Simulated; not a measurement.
# CaF2: results and run times by method

The system is a crystal of composition CaF2. A run at the HSE06 level (12 atoms, 4×4×2 k mesh) took 31 s, on one NVIDIA H100 GPU and 2 threads of an AMD EPYC 7R13 (Zen 3). Every run below took under five minutes.

Cell: 12 atoms, space group Pnma, edges of 5.927, 3.563 and 6.972 Å, angles of 90°, 12.27 Å³ per atom. Single points with forces, stress and bands on a path, computed with an electronic-structure code. Settings: no spin polarisation. Hardware for each run: one NVIDIA H100 GPU and 2 threads of an AMD EPYC 7R13 (Zen 3).

| Method | Basis | k mesh | Gap (eV) | Pressure (GPa) | Largest force (eV/Å) | Wall time | Notes |
| --- | --- | --- | --- | --- | --- | --- | --- |
| PBE | PAW, 420 eV | 4×8×4 | 7.84 | 3.9 | 0.023 | 5.8 s | also fields on a grid |
| r²SCAN | PAW, 500 eV | 4×8×4 | 8.73 | 0.0 | 0.000 | 5.2 s |  |
| HSE06 | PAW, 420 eV | 4×4×2 | 10.02 | 1.6 | 0.032 | 31 s |  |
| PBE0 | PAW, 420 eV | 4×4×2 | 10.77 | 1.4 | 0.032 | 32 s |  |

No ratio to PBE is drawn for r²SCAN, HSE06 or PBE0, since the runs differ in settings.

Starting cell: 12 atoms, space group Pnma, edges of 5.929, 3.564 and 6.992 Å, angles of 90°, 12.31 Å³ per atom. Relaxations of cell and atoms, computed with an electronic-structure code. Settings: a 4×6×4 k mesh; no spin polarisation.

| Method | Basis | Relaxed volume (Å³/atom) | Gap (eV) | Wall time | Hardware |
| --- | --- | --- | --- | --- | --- |
| PBE | PAW (an earlier set), 420 eV | 12.93 | 7.47 | 21 s | 8 threads, Intel Xeon Platinum 8488C (Sapphire Rapids) |
| r²SCAN | PAW, 500 eV | 12.27 | 8.73 | 89 s | 2 threads, Arm Neoverse V2 |

No cost ratio is given, since the runs differ in hardware and settings.

The r²SCAN (relaxation) run was launched with `dft run input.yaml --threads 2 --pin off --max-ram 5120MiB --backend cpu --events-out ev --progress --plain --runs-dir out`.

Each time is the wall time of a single run on a host shared with other jobs, which makes it rough. Other jobs may have used the GPU too. The program was a development build of December 2026, and later builds may differ in speed. Gaps are read on the k mesh, which can miss the band edges. Results belong to these settings; their convergence is not shown here.
